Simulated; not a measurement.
# C20H12F6O6S3 at 3 levels of theory: results, times and hardware

C20H12F6O6S3 has 47 atoms, and is taken here with a charge of −1 and with spin multiplicity 2. A run at the PBE-QIDH/def2-SVP level (562 basis functions) took 15 s, on one NVIDIA H100 GPU and 2 threads of an AMD EPYC 7R13 (Zen 3), building on an earlier run.

Neighbour distances include: C–S 1.74 to 1.76 Å, C–F 1.36 Å, C–O 1.36 to 1.43 Å, C–C 1.39 to 1.52 Å. Single points, computed with an electronic-structure code. Settings: def2-SVP (562 functions); unrestricted; no search from other starts; density fitting. Each one ran with one NVIDIA H100 GPU and 2 threads of an AMD EPYC 7R13 (Zen 3).
- PBE-D4 (started from an earlier run): 9.0 s; energy −3010.21629 hartree
- PBE0-D4: 11 s; energy −3010.32817 hartree
- PBE-QIDH (47 frozen orbitals; started from an earlier run): 15 s; energy −3009.19699 hartree

No ratio to PBE-D4 is drawn for PBE0-D4 or PBE-QIDH, because of different settings or a start from an earlier run. The highest filled level lies above zero in at least one run, where the extra charge is then held only by the finite basis.

The PBE-QIDH run was launched with `dft run in.yaml --threads 2 --pin off --events-out ev --progress --plain --max-ram 32768MiB --backend cuda --devices 0, --max-vram 18GiB`.

Times are wall-clock times, each measured once on a shared host, where other jobs can slow it. Other jobs may have used the GPU too. The times of the program are those of a development build of December 2026. The results hold for the settings shown, and need not be converged.
